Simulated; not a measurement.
C3H11NTi: results and run times by method

C3H11NTi has 16 atoms, and is taken here as neutral and with spin multiplicity 1. A run at the r²SCAN-D4/def2-SVP level (142 basis functions) took 4.8 s, on 2 threads of an Arm Neoverse V2. Every run below took under ten seconds.

Neighbour distances include: Ti–N 2.20 Å, Ti–C 2.09 Å, C–N 1.47 Å, C–C 1.52 Å. Single points, run with an electronic-structure code. Hardware for each run: 2 threads of an Arm Neoverse V2.

Method     Basis                     Energy (hartree)  HOMO–LUMO gap (eV)  Wall time  Notes
r²SCAN-D4  def2-SVP (142 functions)  −1024.70675       2.74                4.8 s      no search from other starts
HF         STO-3G (49 functions)     −1012.15946       –                   0.34 s

No ratio is drawn from the two times, since the runs differ in settings.

The r²SCAN-D4/def2-SVP run was launched with:
    dft run input.yaml --threads 2 --pin off --max-ram 6090MiB --events-out events.jsonl --progress --plain --runs-dir runs

Each time is the wall time of a single run on a shared host, where other jobs can slow it. The times of the program are those of a development build of December 2026. Unless noted, its times include a search for a lower state from other starts. The results hold for the settings shown, and need not be converged.
